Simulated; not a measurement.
# CsHgBr3: results and run times by method

The system is a crystal of composition CsHgBr3. A run at the r²SCAN level (10 atoms, 4×4×4 k mesh) took 82 s, on 1 thread of an Arm Neoverse V2.

Cell: 10 atoms, space group Cmcm, edges of 7.903, 7.903 and 7.722 Å, angles of 90°, 90° and 120.5°, 41.57 Å³ per atom. Single points with forces and stress, run with an electronic-structure code. Settings: a 4×4×4 k mesh; no spin polarisation. Each run used 1 thread of an Arm Neoverse V2.
- PBE (plane waves to 420 eV with PAW; also bands on a path, DOS, Bader charges, populations and fields on a grid): 6.0 min; gap 1.78 eV, pressure 0.0 GPa, largest force 0.001 eV/Å
- r²SCAN (plane waves to 500 eV with PAW): 82 s; gap 2.18 eV, pressure −0.8 GPa, largest force 0.124 eV/Å

No cost ratio is given, since the runs differ in settings.

The r²SCAN run was launched with `dft run input.yaml --threads 1 --pin off --max-ram 2560MiB --backend cpu --events-out ev --progress --plain --runs-dir out`.

Each time is the wall time of a single run on a shared host, where other jobs can slow it. The program was a development build of December 2026, and later builds may differ in speed. Gaps are read on the k mesh, which can miss the band edges. The results hold for the settings shown, and need not be converged.
